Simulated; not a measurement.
C4H12F4S2Si: results and run times by method

C4H12F4S2Si has 23 atoms, and is taken here with a charge of +1 and with spin multiplicity 2. A run at the B2PLYP/def2-TZVP level (431 basis functions) finished in 78 s, on 4 threads of an Arm Neoverse V2, building on an earlier run.

Neighbour distances: Si–S 2.54 Å, Si–F 1.66 to 1.67 Å, C–S 1.82 Å, C–H 1.10 to 1.11 Å. Single points, run with an electronic-structure code. Settings: def2-TZVP (431 functions); unrestricted; no search from other starts. Each run used 4 threads of an Arm Neoverse V2.

Method   Energy (hartree)  Wall time  Notes
PBE-D4   −1644.05073       16 s       started from an earlier run
PBE0-D4  −1644.14907       36 s
B2PLYP   −1644.35403       78 s       23 frozen orbitals; started from an earlier run

No ratio to PBE-D4 is drawn for PBE0-D4 or B2PLYP, because of different settings or a start from an earlier run.

The B2PLYP run was launched with:
    dft run in.yaml --threads 4 --pin off --events-out ev --progress --plain --max-ram 6963MiB

Each time is the wall time of a single run on a host shared with other jobs, which makes it rough. The times of the program are those of a development build of December 2026. The results hold for the settings shown, and need not be converged.
